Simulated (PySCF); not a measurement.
What PBE and CCSDT cost for HSO2

HSO2 (SMILES O=[SH][O-]) has 4 atoms, and is taken here with a charge of −1 and with spin multiplicity 3, which need not be its ground state. A run at the CCSDT/STO-3G level (20 basis functions) needed 1.8 s in PySCF, on 1 thread of an Arm Neoverse V2.

Neighbour distances: S–O 1.48 to 1.49 Å, S–H 1.62 Å. Single points, run with PySCF 2.14.0. Settings: STO-3G (20 functions); unrestricted. Hardware for each run: 1 thread of an Arm Neoverse V2.

Method   Energy (hartree)  Correlation energy (hartree)  Wall time  Notes
PBE      −541.87609        –                             3.6 s
SVWN5    −539.70774        –                             2.1 s
r²SCAN   −542.15574        –                             5.7 s
B3LYP    −542.19652        –                             4.2 s
M06-2X   −542.20093        –                             5.7 s
PBE0     −541.94064        –                             3.9 s
B2PLYP   −541.83021        –                             4.2 s      7 frozen orbitals
MP2      −540.96303        −0.08745                      0.58 s     7 frozen orbitals
CISD     −540.98443        −0.10886                      0.58 s     7 frozen orbitals
CCSD(T)  −540.99270        −0.11713                      0.66 s     7 frozen orbitals
CCSDT    −540.99460        −0.11903                      1.8 s      7 frozen orbitals

With matching settings and hardware, r²SCAN took about 1.6 times as long as PBE, PBE0 about 1.1 times and B2PLYP about 1.2 times. No ratio to PBE is drawn for some of the others, because of a very short run. The highest filled level lies above zero in at least one run, where the extra charge is then held only by the finite basis. CCSDT lies 1.90 millihartree below CCSD(T).

The CCSDT run was launched with:
    OMP_NUM_THREADS=1 python run.py

Each time is the wall time of a single run on a host shared with other jobs, which makes it rough. Results belong to these settings; their convergence is not shown here.
